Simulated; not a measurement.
# What PBE and PBE0 cost for GaNH5F

GaNH5F has 8 atoms, and is taken here as neutral and with spin multiplicity 1. A geometry optimisation at the PBE0/def2-SVP level (85 basis functions) took 19 s, on 2 threads of an Intel Xeon 6975P-C (Granite Rapids).

Neighbour distances at the start: Ga–N 1.90 Å, Ga–H 1.56 Å, F–H 0.93 Å, N–H 1.02 Å. No bond of normal length joins GaNH4 and HF, which come within 2.24 Å. Geometry optimisation, computed with an electronic-structure code. Settings: def2-SVP (85 functions). PBE0 took 19 s on 2 threads of an Intel Xeon 6975P-C (Granite Rapids). Result: energy −2081.73067 hartree, dipole 5.41 D.

Neighbour distances at the start: Ga–N 1.82 Å, Ga–H 1.57 to 1.58 Å, F–H 0.94 Å, N–H 1.02 Å. No bond of normal length joins GaNH4 and HF, which come within 1.86 Å. Geometry optimisation, run with an electronic-structure code. Settings: def2-SVP (85 functions). PBE-D4 took 11 s on 2 threads of an Arm Neoverse V1. Result: energy −2081.62849 hartree, dipole 1.31 D.

The PBE0 run was launched with `dft run input.yaml --threads 2 --pin off --max-ram 3072MiB --backend cpu --events-out ev --progress --plain --runs-dir out`.

Each time is the wall time of a single run on a shared host, where other jobs can slow it. The program was a development build of December 2026, and later builds may differ in speed. Unless noted, its times include a search for a lower state from other starts. Results belong to these settings; their convergence is not shown here.
